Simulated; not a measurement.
# Si39H44: results and run times by method

Si39H44 has 83 atoms, and is taken here as neutral and with spin multiplicity 1. A run at the MP2/def2-SVP level (922 basis functions) took 13 s, on one NVIDIA H100 GPU and 11 threads of an AMD EPYC 7R13 (Zen 3), building on an earlier run. Every run below took under a minute.

Neighbour distances: Si–Si 2.34 to 2.37 Å, Si–H 1.51 Å. Single points, computed with an electronic-structure code. Settings: no search from other starts. Each one ran with one NVIDIA H100 GPU and 11 threads of an AMD EPYC 7R13 (Zen 3).

| Method | Basis | Energy (hartree) | Correlation energy (hartree) | HOMO–LUMO gap (eV) | Dipole (D) | Wall time | Notes |
| --- | --- | --- | --- | --- | --- | --- | --- |
| PBE-D4 | def2-TZVP (1707 functions) | −11312.07500 | – | 3.05 | – | 10 s | density fitting; started from an earlier run |
| r²SCAN-D4 | def2-SVP (922 functions) | −11312.92970 | – | 3.52 | 0.20 | 8.0 s | density fitting; started from an earlier run; also forces |
| HF | STO-3G (395 functions) | −11165.36389 | – | 13.47 | – | 3.0 s |  |
| PBE0-D4 | def2-TZVP (1707 functions) | −11313.17881 | – | 4.56 | – | 19 s | density fitting; started from an earlier run |
| MP2 | def2-SVP (922 functions) | −11294.63145 | −3.81457 | – | – | 13 s | 195 frozen orbitals; started from an earlier run |

No ratio to PBE-D4/def2-TZVP is drawn for r²SCAN-D4/def2-SVP, PBE0-D4/def2-TZVP or MP2/def2-SVP, because of different settings or a start from an earlier run.

The MP2/def2-SVP run was launched with `dft run in.yaml --threads 11 --pin off --events-out ev --progress --plain --max-ram 110592MiB --backend cuda --devices 0, --max-vram 75GiB`.

Times are wall-clock times, each measured once on a shared host, where other jobs can slow it. The program was a development build of December 2026, and later builds may differ in speed. Results belong to these settings; their convergence is not shown here.
